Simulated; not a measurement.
# How long does CCSD(T) take for C9H9N?

C9H9N (SMILES Cc1cccc(C)c1C#N) has 19 atoms, and is taken here as neutral and with spin multiplicity 1. A run at the CCSD(T)/def2-TZVPP level (436 basis functions) took 25 s, on one NVIDIA H100 GPU and 2 threads of an AMD EPYC 7R13 (Zen 3). Every run below took under a minute.

Neighbour distances: C–N 1.15 Å, C–C 1.39 to 1.49 Å, C–H 1.08 to 1.09 Å. Single points, computed with an electronic-structure code. Each run used one NVIDIA H100 GPU and 2 threads of an AMD EPYC 7R13 (Zen 3).

| Method | Basis | Energy (hartree) | Correlation energy (hartree) | HOMO–LUMO gap (eV) | Dipole (D) | Wall time | Notes |
| --- | --- | --- | --- | --- | --- | --- | --- |
| LDA | def2-TZVPP (436 functions) | −399.60864 | – | 4.13 | – | 4.3 s |  |
| BLYP-D4 | def2-TZVPP (436 functions) | −403.15193 | – | 4.18 | – | 2.5 s |  |
| B97M-V | def2-TZVPP (436 functions) | −403.29259 | – | 4.55 | – | 2.9 s |  |
| r²SCAN-D4 | def2-TZVPP (436 functions) | −403.04443 | – | 4.49 | 3.99 | 4.3 s | also forces |
| HSE06-D4 | def2-TZVPP (436 functions) | −402.78066 | – | 5.25 | – | 3.0 s |  |
| LC-ωPBE | def2-TZVPP (436 functions) | −402.97534 | – | 10.51 | – | 2.9 s |  |
| PBE0-D4 | def2-TZVPP (436 functions) | −402.80464 | – | 6.01 | – | 2.8 s |  |
| PBE-QIDH | def2-TZVPP (436 functions) | −402.72347 | – | – | – | 3.3 s | 10 frozen orbitals |
| MP2 | def2-QZVPP (840 functions) | −402.39701 | −1.72591 | – | – | 11 s | 10 frozen orbitals |
| RPA@PBE | def2-TZVPP (436 functions) | −403.13259 | −2.56561 | – | – | 4.0 s | 10 frozen orbitals |
| CCSD(T) | def2-TZVPP (436 functions) | −402.39831 | −1.74361 | – | – | 25 s | 10 frozen orbitals |

No ratio to LDA/def2-TZVPP is drawn for the higher levels, because of different settings or a GPU on a shared host.

The CCSD(T)/def2-TZVPP run was launched with `dft run in.yaml --threads 2 --pin off --events-out ev --progress --plain --max-ram 32768MiB --backend cuda --devices 0, --max-vram 18GiB`.

Times are wall-clock times, each measured once on a shared host, where other jobs can slow it. Other jobs may have used the GPU too. The program was a development build of December 2026, and later builds may differ in speed. Unless noted, its times include a search for a lower state from other starts. The results hold for the settings shown, and need not be converged.
